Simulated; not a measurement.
# Sr2HfZrO6: results and run times by method

The system is a periodic cell of composition Sr2HfZrO6. A run at the HSE06+SOC level (40 atoms, 1×1×1 k mesh) finished in 18 min, on 7 threads of an Arm Neoverse V2.

Cell: 40 atoms, space group P-1, edges of 8.157 Å, angles of 90°, 13.57 Å³ per atom. Single point with forces, populations and analysis of states, computed with an electronic-structure code. Settings: plane waves to 420 eV with PAW; a 1×1×1 k mesh; noncollinear spin. HSE06+SOC took 18 min on 7 threads of an Arm Neoverse V2. Result: gap 5.41 eV, largest force 0.158 eV/Å.

Starting cell: 40 atoms, space group P1, edges of 8.236 Å, angles of 90°, 13.96 Å³ per atom. Relaxation of the atoms and part of the cell, computed with an electronic-structure code. Further output: populations. Settings: plane waves to 420 eV with PAW; a 1×1×1 shifted k mesh; no spin polarisation; symmetry off. PBEsol took 68 s on 7 threads of an Arm Neoverse V2. Result: relaxed volume 13.57 Å³/atom, gap 4.48 eV.

The HSE06+SOC run was launched with `dft run in.yaml --threads 7 --pin off --max-ram 13300MiB --runs-dir r --events-out ev --progress --plain`.

Times are wall-clock times, each measured once on a host shared with other jobs, which makes it rough. The times of the program are those of a development build of December 2026. With spin, its times can include a search for a lower state. Gaps are read on the k mesh, which can miss the band edges. The 1×1×1 mesh is coarse, and a denser one would cost more. The results hold for the settings shown, and need not be converged.
